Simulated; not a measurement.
# Timings for Hf3Si5O16: PBE, HSE06 and more

The system is a supercell of composition Hf3Si5O16 with a charge of −1 per cell. A run at the HSE06 level (24 atoms, 1×1×1 shifted k mesh) took 24 s, on 8 threads of an Intel Xeon 6975P-C (Granite Rapids), building on an earlier run.

Cell: 24 atoms, edges of 6.647, 6.647 and 6.015 Å, angles of 90°, 11.07 Å³ per atom. Single points with forces, computed with an electronic-structure code. Settings: a 1×1×1 shifted k mesh; spin-polarised; total moment held. Each run used 8 threads of an Intel Xeon 6975P-C (Granite Rapids).
- PBE (plane waves to 550 eV with PAW (an earlier set)): 2.9 s; gap 1.57 eV, largest force 0.022 eV/Å, net moment 1.00 μB
- r²SCAN (plane waves to 500 eV with PAW (an earlier set)): 4.4 s; gap 2.59 eV, largest force 0.681 eV/Å, net moment 1.00 μB
- HSE06 (plane waves to 420 eV with PAW (an earlier set); started from an earlier run; also populations, field gradients and analysis of states): 24 s; gap 3.13 eV, largest force 0.715 eV/Å, net moment 1.00 μB

No ratio to PBE is drawn for r²SCAN or HSE06, since the runs differ in settings.

The HSE06 run was launched with `dft run input.yaml --threads 8 --pin off --max-ram 18841MiB --backend cpu --events-out ev --progress --plain --runs-dir out`.

Times are wall-clock times, each measured once on a shared host, where other jobs can slow it. The times of the program are those of a development build of December 2026. With spin, its times can include a search for a lower state. Gaps lie between the cell's highest filled and lowest empty level on the k mesh. The 1×1×1 mesh is coarse, and a denser one would cost more. The results hold for the settings shown, and need not be converged.
